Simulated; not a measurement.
# Al15BN16 at 3 levels of theory: results, times and hardware

The system is a supercell of composition Al15BN16 with a charge of +1 per cell. A run at the HSE06 level (32 atoms, 1×1×1 shifted k mesh) needed 34 s, on 8 threads of an Arm Neoverse V1, building on an earlier run. Every run below took under a minute.

Cell: 32 atoms, edges of 6.260, 6.260 and 10.035 Å, angles of 90°, 90° and 120°, 10.64 Å³ per atom. Single points with forces, computed with an electronic-structure code. Settings: a 1×1×1 shifted k mesh; spin-polarised; total moment held. Each run used 8 threads of an Arm Neoverse V1.

| Method | Basis | Gap (eV) | Largest force (eV/Å) | Net moment (μB) | Wall time | Notes |
| --- | --- | --- | --- | --- | --- | --- |
| PBE | PAW (an earlier set), 550 eV | 0.18 | 0.027 | 1.00 | 5.2 s |  |
| r²SCAN | PAW (an earlier set), 500 eV | 0.26 | 0.244 | 1.00 | 7.8 s |  |
| HSE06 | PAW (an earlier set), 420 eV | 0.78 | 0.203 | 1.00 | 34 s | started from an earlier run; also populations, field gradients and analysis of states |

No ratio to PBE is drawn for r²SCAN or HSE06, since the runs differ in settings. At one k point in this cell, the results of HSE06 may be off.

The HSE06 run was launched with `dft run input.yaml --threads 8 --pin off --max-ram 18841MiB --backend cpu --events-out ev --progress --plain --runs-dir out`.

Each time is the wall time of a single run on a shared host, where other jobs can slow it. The times of the program are those of a development build of December 2026. With spin, its times can include a search for a lower state. Gaps lie between the cell's highest filled and lowest empty level on the k mesh. The 1×1×1 mesh is coarse, and a denser one would cost more. Results belong to these settings; their convergence is not shown here.
